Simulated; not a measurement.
# How long does r²SCAN take for CNaSeSi?

CNaSeSi (SMILES [Na][C]#[Si][Se]) has 4 atoms, and is taken here as neutral and with spin multiplicity 2. A run at the r²SCAN-D4/def2-SVP level (79 basis functions) finished in 19 s, on 1 thread of an AMD EPYC (Zen 3).

Neighbour distances: Si–Se 2.15 Å, Si–C 1.74 Å, Na–C 2.28 Å. Single points, run with an electronic-structure code. Settings: unrestricted. Each run used 1 thread of an AMD EPYC (Zen 3).
- r²SCAN-D4 (def2-SVP, 79 functions; no search from other starts): 19 s; energy −2890.79546 hartree
- HF (STO-3G, 41 functions): 22 s; energy −2856.24547 hartree

No ratio is drawn from the two times, since the runs differ in settings. ⟨S²⟩ of the unrestricted determinant reaches 1.60, against 0.75 for a pure spin state. A busy host probably lengthened the run of HF/STO-3G.

The r²SCAN-D4/def2-SVP run was launched with `dft run input.yaml --threads 1 --pin off --max-ram 2610MiB --events-out events.jsonl --progress --plain --runs-dir runs`.

Times are wall-clock times, each measured once on a host shared with other jobs, which makes it rough. The times of the program are those of a development build of December 2026. Unless noted, its times include a search for a lower state from other starts. The results hold for the settings shown, and need not be converged.
